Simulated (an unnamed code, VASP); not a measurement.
# KNiF3: results and run times by method

The system is a crystal of composition KNiF3. A run at the HSE06 level (5 atoms, 6×6×6 k mesh) took 2.6 min in the unnamed code, on one NVIDIA H100 GPU and 2 threads of an AMD EPYC 7R13 (Zen 3).

Cell: 5 atoms, space group Pm-3m, edges of 4.000 Å, angles of 90°, 12.80 Å³ per atom. Single points with forces and stress, run with the unnamed code. Settings: spin-polarised.

| Method | Basis | k mesh | Gap (eV) | Pressure (GPa) | Net moment (μB) | Wall time | Hardware | Notes |
| --- | --- | --- | --- | --- | --- | --- | --- | --- |
| LDA | all-electron LAPW | 7×7×7 | – | −5.5 | 1.92 | 46 s | 4 threads, Intel Xeon at 2.5 GHz (Skylake/Cascade Lake) | also bands on a path |
| PBEsol | all-electron LAPW | 7×7×7 | 0.60 | 0.1 | 2.00 | 38 s | 4 threads, Intel Xeon at 2.5 GHz (Skylake/Cascade Lake) | also bands on a path |
| r²SCAN | PAW, 600 eV | 9×9×9 | – | 0.6 | 2.00 | 40 s | 4 threads, AMD EPYC (Zen 3) |  |
| HSE06 | PAW, 420 eV | 6×6×6 | 5.22 | 2.5 | 2.00 | 2.6 min | 1 × NVIDIA H100 + 2 threads, AMD EPYC 7R13 (Zen 3) | also bands on a path and fields on a grid |
| PBE0 | PAW, 420 eV | 6×6×6 | 6.02 | 2.3 | 2.00 | 2.5 min | 1 × NVIDIA H100 + 2 threads, AMD EPYC 7R13 (Zen 3) | also bands on a path and fields on a grid |

No ratio to LDA is drawn for r²SCAN, HSE06 or PBE0, since the runs differ in hardware and settings.

The cell is the same as above. Single points with populations, computed with VASP 6.6.1. Settings: plane waves to 520 eV with PAW (F, K_sv, Ni); spin-polarised.

| Method | k mesh | Gap (eV) | Pressure (GPa) | Net moment (μB) |
| --- | --- | --- | --- | --- |
| PBE | 5×5×5 | 0.86 | 4.9 | 2.00 |
| r²SCAN | 4×4×4 | 2.37 | 0.4 | 2.00 |
| HSE06 | 4×4×4 | 5.16 | 2.6 | 2.00 |

The starting cell is the same as above. Relaxations of cell and atoms, computed with the unnamed code. Settings: a 7×7×7 k mesh; spin-polarised.

| Method | Basis | Relaxed volume (Å³/atom) | Gap (eV) | Net moment (μB) | Wall time | Hardware | Notes |
| --- | --- | --- | --- | --- | --- | --- | --- |
| PBE | PAW, 420 eV | 13.58 | 0.87 | 2.00 | 35 s | 2 threads, Intel Xeon at 2.7 GHz |  |
| r²SCAN | PAW, 500 eV | 12.88 | 2.59 | 2.00 | 9.8 s | 2 threads, AMD EPYC 9R45 (Zen 5) | also fields on a grid |

No ratio is drawn from the two times, since the runs differ in hardware and settings.

The r²SCAN (unnamed code, relaxation) run was launched with `dft run input.yaml --threads 2 --pin off --max-ram 5632MiB --backend cpu --events-out ev --progress --plain --runs-dir out`.

Times are wall-clock times, each measured once on a host shared with other jobs, which makes it rough. Other jobs may have used the GPU too. The unnamed code was a development build of December 2026, and later builds may differ in speed. With spin, its times can include a search for a lower state. Gaps are read on the k mesh, which can miss the band edges. Some runs may not have reached the lowest state. Results belong to these settings; their convergence is not shown here.
